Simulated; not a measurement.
Timings for C5H8O2S: r²SCAN, CCSD(T) and more

C5H8O2S (SMILES CC(S)C(=O)CC=O) has 16 atoms, and is taken here as neutral and with spin multiplicity 1. A run at the CCSD(T)/def2-SVP level (156 basis functions) needed 48 s, on 4 threads of an Arm Neoverse V1.

Neighbour distances include: C–S 1.85 Å, C–O 1.22 Å, C–C 1.52 to 1.53 Å, S–H 1.37 Å. Single points, computed with an electronic-structure code. Each run used 4 threads of an Arm Neoverse V1.

Method   Basis                       Energy (hartree)  Correlation energy (hartree)  Wall time  Notes
MP2      def2-TZVPP (371 functions)  −742.84708        −1.46406                      12 s       12 frozen orbitals
CCSD(T)  def2-SVP (156 functions)    −742.13537        −1.28554                      48 s       12 frozen orbitals

No ratio is drawn from the two times, since the runs differ in settings.

Another geometry was used too. Neighbour distances include: C–S 1.85 Å, C–O 1.20 Å, C–C 1.51 to 1.53 Å, S–H 1.33 Å. Single point, computed with an electronic-structure code. Settings: def2-SVP (156 functions); no search from other starts. r²SCAN-D4 took 2.2 s on 4 threads of an Arm Neoverse V1. Result: energy −743.37001 hartree.

The CCSD(T)/def2-SVP run was launched with:
    dft run input.yaml --threads 4 --pin off --max-ram 7830MiB --events-out events.jsonl --progress --plain --runs-dir runs

Each time is the wall time of a single run on a host shared with other jobs, which makes it rough. The program was a development build of December 2026, and later builds may differ in speed. Unless noted, its times include a search for a lower state from other starts. Results belong to these settings; their convergence is not shown here.
